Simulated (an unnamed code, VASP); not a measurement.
# How long does r²SCAN take for RuCu14?

The system is a slab of composition RuCu14. A relaxation of the atoms at the r²SCAN level (15 atoms, 9×9×1 k mesh) finished in 2.3 min in the unnamed code, on 4 threads of an Intel Xeon Platinum 8488C (Sapphire Rapids).

Starting cell: 15 atoms, edges of 4.383, 4.383 and 20.265 Å, angles of 90°, 90° and 120°. Relaxation of the atoms, computed with the unnamed code. Settings: plane waves to 500 eV with PAW (an earlier set); a 9×9×1 k mesh; no spin polarisation. r²SCAN took 2.3 min on 4 threads of an Intel Xeon Platinum 8488C (Sapphire Rapids). Result: no gap.

Another structure of this composition, at the start: 15 atoms, edges of 4.445, 4.445 and 20.381 Å, angles of 90°, 90° and 120°. Relaxation of the atoms, run with VASP 6.6.1. Settings: plane waves to 520 eV with PAW (Cu, Ru_pv); a 9×9×1 k mesh; no spin polarisation; PBE. Result: no gap.

The r²SCAN run was launched with `dft run input.yaml --threads 4 --pin off --max-ram 10240MiB --backend cpu --events-out ev --progress --plain --runs-dir out`.

Each time is the wall time of a single run on a shared host, where other jobs can slow it. The times of the unnamed code are those of a development build of December 2026. The results hold for the settings shown, and need not be converged.
